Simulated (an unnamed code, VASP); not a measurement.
# How long does r²SCAN take for CsPbCl3?

The system is a crystal of composition CsPbCl3. A relaxation of cell and atoms at the r²SCAN+rVV10 level (5 atoms, 4×4×4 k mesh) finished in 92 s in the unnamed code, on 2 threads of an Arm Neoverse V2.

Starting cell: 5 atoms, space group R3m, edges of 5.634 Å, angles of 89.4°, 35.76 Å³ per atom. Relaxation of cell and atoms, computed with the unnamed code. Settings: plane waves to 500 eV with PAW; a 4×4×4 k mesh; no spin polarisation. r²SCAN+rVV10 took 92 s on 2 threads of an Arm Neoverse V2. Result: relaxed volume 35.74 Å³/atom, gap 2.32 eV.

The cell is the same as at the start above. Single point with forces, stress and fields on a grid, run with VASP 6.6.1. Settings: plane waves to 500 eV with PAW (Cl, Cs_sv, Pb_d); a 4×4×4 k mesh; no spin polarisation; PBEsol. Result: gap 1.97 eV, pressure 0.0 GPa.

The r²SCAN+rVV10 run was launched with `dft run input.yaml --threads 2 --pin off --max-ram 2211MiB --backend cpu --events-out ev --progress --plain --runs-dir out`.

Times are wall-clock times, each measured once on a host shared with other jobs, which makes it rough. The unnamed code was a development build of December 2026, and later builds may differ in speed. Gaps are read on the k mesh, which can miss the band edges. The results hold for the settings shown, and need not be converged.
